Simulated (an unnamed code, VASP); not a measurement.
# Bi2H: results and run times by method

The system is a crystal of composition Bi2H. A run at the r²SCAN level (3 atoms, 12×12×12 k mesh) finished in 9.0 min in VASP, with 1 MPI rank on an Intel Xeon 6975P-C (Granite Rapids).

Cell: 3 atoms, space group R-3m, edges of 5.135 Å, angles of 52.1°, 25.99 Å³ per atom. Single points with forces, stress and fields on a grid, run with VASP 6.6.1. Settings: a 12×12×12 k mesh; no spin polarisation.
- PBE (plane waves to 500 eV with PAW (Bi_d, H)): 4.2 min with 1 MPI rank on an AMD EPYC (Zen 5); no gap, pressure 0.9 GPa, largest force 0.247 eV/Å
- r²SCAN (plane waves to 520 eV with PAW (Bi_d, H)): 9.0 min with 1 MPI rank on an Intel Xeon 6975P-C (Granite Rapids); no gap, pressure 0.0 GPa, largest force 0.021 eV/Å

No cost ratio is given, since the runs differ in hardware and settings. The time of r²SCAN includes a first step with PBE, which took 1.8 min.

Starting cell: 3 atoms, space group R-3m, edges of 4.880 Å, angles of 55.4°, 24.47 Å³ per atom. Relaxation of cell and atoms, computed with the unnamed code. Settings: plane waves to 500 eV with PAW; a 6×6×6 k mesh; no spin polarisation; r²SCAN. Result: relaxed volume 25.53 Å³/atom, no gap.

Each step of the r²SCAN (VASP) run was launched with `mpirun -np 1 vasp_std > vasp.out`.

Times are wall-clock times, each measured once on a host shared with other jobs, which makes it rough. The unnamed code was a development build of December 2026. The results hold for the settings shown, and need not be converged.
